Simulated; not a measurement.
# What PBE and r²SCAN cost for HgH

The system is a crystal of composition HgH. A run at the r²SCAN level (2 atoms, 16×16×16 k mesh) needed 46 s, on 1 thread of an Arm Neoverse N1. Every run below took under five minutes.

Starting cell: 2 atoms, space group I4/mmm, edges of 3.822 Å, angles of 103.2°, 103.2° and 122.8°, 20.59 Å³ per atom. Relaxation of cell and atoms, computed with an electronic-structure code. Settings: plane waves to 420 eV with PAW; a 16×16×16 k mesh; no spin polarisation. PBE took 2.0 min on 1 thread of an Arm Neoverse N1. Result: relaxed volume 20.40 Å³/atom, no gap.

Another cell: 2 atoms, space group I4/mmm, edges of 3.792 Å, angles of 104.3°, 104.3° and 120.5°, 20.40 Å³ per atom. Single point with forces and stress, run with an electronic-structure code. Settings: plane waves to 500 eV with PAW; a 16×16×16 k mesh; no spin polarisation. r²SCAN took 46 s on 1 thread of an Arm Neoverse N1. Result: no gap, pressure −1.4 GPa.

The r²SCAN run was launched with `dft run input.yaml --threads 1 --pin off --max-ram 2560MiB --backend cpu --events-out ev --progress --plain --runs-dir out`.

Each time is the wall time of a single run on a shared host, where other jobs can slow it. The times of the program are those of a development build of December 2026. The results hold for the settings shown, and need not be converged.
